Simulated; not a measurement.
# What PBE and HSE06 cost for Ga32P32H

The system is a supercell of composition Ga32P32H with a charge of −1 per cell. A run at the HSE06 level (65 atoms, 1×1×1 shifted k mesh) took 21 s, on one NVIDIA GB200 GPU and 8 threads of an Arm Neoverse V2.

Cell: 65 atoms, edges of 10.877 Å, angles of 90°, 19.80 Å³ per atom. Single points with forces, populations and analysis of states, run with an electronic-structure code. Settings: a 1×1×1 shifted k mesh; no spin polarisation; symmetry off.
- LDA (plane waves to 420 eV with PAW): 3.8 s on one NVIDIA H100 GPU and 2 threads of an AMD EPYC 7R13 (Zen 3); gap 1.67 eV, largest force 0.080 eV/Å
- PBE (plane waves to 420 eV with PAW): 4.0 s on one NVIDIA H100 GPU and 2 threads of an AMD EPYC 7R13 (Zen 3); gap 1.84 eV, largest force 0.039 eV/Å
- r²SCAN (plane waves to 500 eV with PAW): 8.5 s on one NVIDIA H100 GPU and 2 threads of an AMD EPYC 7R13 (Zen 3); gap 2.15 eV, largest force 0.187 eV/Å
- HSE06 (plane waves to 420 eV with PAW): 21 s on one NVIDIA GB200 GPU and 8 threads of an Arm Neoverse V2; gap 2.59 eV, largest force 0.139 eV/Å
- PBE0 (plane waves to 420 eV with PAW): 57 s on one NVIDIA H100 GPU and 2 threads of an AMD EPYC 7R13 (Zen 3); gap 3.28 eV, largest force 0.161 eV/Å

No ratio to PBE is drawn for r²SCAN, HSE06 or PBE0, because of different hardware or settings or a GPU on a shared host. The gap is 0.75 eV wider with HSE06 than with PBE.

The HSE06 run was launched with `dft run in.yaml --threads 8 --pin off --max-ram 118750MiB --runs-dir r --events-out ev --progress --plain --backend cuda --devices 0, --max-vram 170GiB`.

Each time is the wall time of a single run on a host shared with other jobs, which makes it rough. Other jobs may have used the GPU too. The program was a development build of December 2026, and later builds may differ in speed. Gaps lie between the cell's highest filled and lowest empty level on the k mesh. The results hold for the settings shown, and need not be converged.
